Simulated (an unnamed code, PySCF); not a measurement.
# What r²SCAN cost for C3H9BSi

C3H9BSi (SMILES BC1C[SiH2]C1) has 14 atoms, and is taken here as neutral and with spin multiplicity 1.

Neighbour distances include: Si–C 1.91 Å, C–C 1.56 Å, B–C 1.57 Å, Si–H 1.46 to 1.47 Å. Single points, computed with the unnamed code. Each one ran with 2 threads of an Intel Xeon 6975P-C (Granite Rapids).

| Method | Basis | Energy (hartree) | Wall time | Notes |
| --- | --- | --- | --- | --- |
| r²SCAN-D4 | def2-SVP (119 functions) | −433.69779 | 1.1 s | no search from other starts |
| HF | STO-3G (38 functions) | −427.41915 | 0.14 s |  |

No ratio is drawn from the two times, since the runs differ in settings.

Another geometry was used too. Neighbour distances include: Si–C 1.88 to 1.90 Å, C–C 1.55 to 1.61 Å, B–C 1.53 Å, Si–H 1.49 to 1.50 Å. NMR calculation, run with PySCF 2.14.0 (with in-house routines). Settings: pcSseg-2 (313 functions); density fitting; mPW1PW91. Result: mean C shielding 174.4 ppm, mean H shielding 28.69 ppm, HOMO–LUMO gap 7.05 eV.

The r²SCAN-D4/def2-SVP run was launched with `dft run input.yaml --threads 2 --pin off --max-ram 4350MiB --events-out events.jsonl --progress --plain --runs-dir runs`.

Times are wall-clock times, each measured once on a shared host, where other jobs can slow it. The unnamed code was a development build of December 2026, and later builds may differ in speed. Unless noted, its times include a search for a lower state from other starts. The results hold for the settings shown, and need not be converged.
